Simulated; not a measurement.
# What PBE and RPA@PBE cost for Nb2N2

Nb2N2 has 4 atoms, and is taken here as neutral and with spin multiplicity 3, which need not be its ground state. A run at the RPA@PBE/def2-TZVP level (142 basis functions) needed 8.0 s, on 4 threads of an Arm Neoverse V1, building on an earlier run. Every run below took under a minute.

Neighbour distances: Nb–Nb 2.73 Å, Nb–N 1.81 to 1.92 Å. Single points, computed with an electronic-structure code. Settings: def2-TZVP (142 functions); unrestricted; no search from other starts; core potential; started from an earlier run. Each one ran with 4 threads of an Arm Neoverse V1.

| Method | Energy (hartree) | Correlation energy (hartree) | Wall time | Notes |
| --- | --- | --- | --- | --- |
| PBE-D4 | −223.43012 | – | 8.0 s |  |
| r²SCAN-D4 | −223.49216 | – | 20 s |  |
| HF | −221.64187 | – | 6.0 s |  |
| B3LYP-D4 | −223.51560 | – | 13 s |  |
| PBE0-D4 | −223.32724 | – | 9.5 s |  |
| r²SCAN0-D4 | −223.36133 | – | 23 s |  |
| PBE-QIDH | −223.14164 | – | 11 s | 2 frozen orbitals |
| RPA@PBE | −223.19752 | −1.67861 | 8.0 s | 2 frozen orbitals |

No ratio to PBE-D4 is drawn for the higher levels, because of a start from an earlier run. ⟨S²⟩ of the unrestricted determinant reaches 2.96, against 2.00 for a pure spin state.

The RPA@PBE run was launched with `dft run in.yaml --threads 4 --pin off --events-out ev --progress --plain --max-ram 3916MiB`.

Times are wall-clock times, each measured once on a host shared with other jobs, which makes it rough. The times of the program are those of a development build of December 2026. The results hold for the settings shown, and need not be converged.
